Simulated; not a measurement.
# C2H6S2Si: results and run times by method

C2H6S2Si has 11 atoms, and is taken here as neutral and with spin multiplicity 1. A run at the CCSD(T)/def2-TZVPP level (272 basis functions) finished in 3.1 min, on 4 threads of an Arm Neoverse V1. Every run below took under five minutes.

Neighbour distances include: S–S 2.12 Å, Si–S 2.15 to 2.68 Å, C–S 1.83 Å, Si–C 1.86 to 1.88 Å. Single points, run with an electronic-structure code. Each one ran with 4 threads of an Arm Neoverse V1.

| Method | Basis | Energy (hartree) | Correlation energy (hartree) | HOMO–LUMO gap (eV) | Dipole (D) | Wall time | Notes |
| --- | --- | --- | --- | --- | --- | --- | --- |
| PBE-D4 | def2-TZVPP (272 functions) | −1165.21087 | – | 2.52 | 2.55 | 3.5 s | also forces |
| r²SCAN-D4 | def2-TZVPP (272 functions) | −1165.67411 | – | 2.90 | 2.70 | 7.0 s | also forces |
| B3LYP-D4 | def2-TZVPP (272 functions) | −1165.87459 | – | 4.20 | 2.63 | 7.0 s | also forces |
| PBE0-D4 | def2-TZVPP (272 functions) | −1165.31603 | – | 4.63 | – | 4.4 s |  |
| ωB97X-V | def2-TZVPP (272 functions) | −1165.61205 | – | 9.11 | – | 11 s |  |
| B2PLYP | def2-TZVPP (272 functions) | −1165.34674 | – | – | – | 7.5 s | 17 frozen orbitals |
| MP2 | def2-QZVPP (504 functions) | −1164.22768 | −0.87540 | – | – | 29 s | 17 frozen orbitals |
| CCSD(T) | def2-TZVPP (272 functions) | −1164.22923 | −0.91201 | – | – | 3.1 min | 17 frozen orbitals |

On like hardware and at like settings, r²SCAN-D4/def2-TZVPP took about 2.0 times as long as PBE-D4/def2-TZVPP, and B3LYP-D4/def2-TZVPP about 2.0 times. No ratio to PBE-D4/def2-TZVPP is drawn for the other higher levels, since the runs differ in settings.

The CCSD(T)/def2-TZVPP run was launched with `dft run in.yaml --threads 4 --pin off --events-out ev --progress --plain --max-ram 10444MiB`.

Times are wall-clock times, each measured once on a host shared with other jobs, which makes it rough. The program was a development build of December 2026, and later builds may differ in speed. Unless noted, its times include a search for a lower state from other starts. Results belong to these settings; their convergence is not shown here.
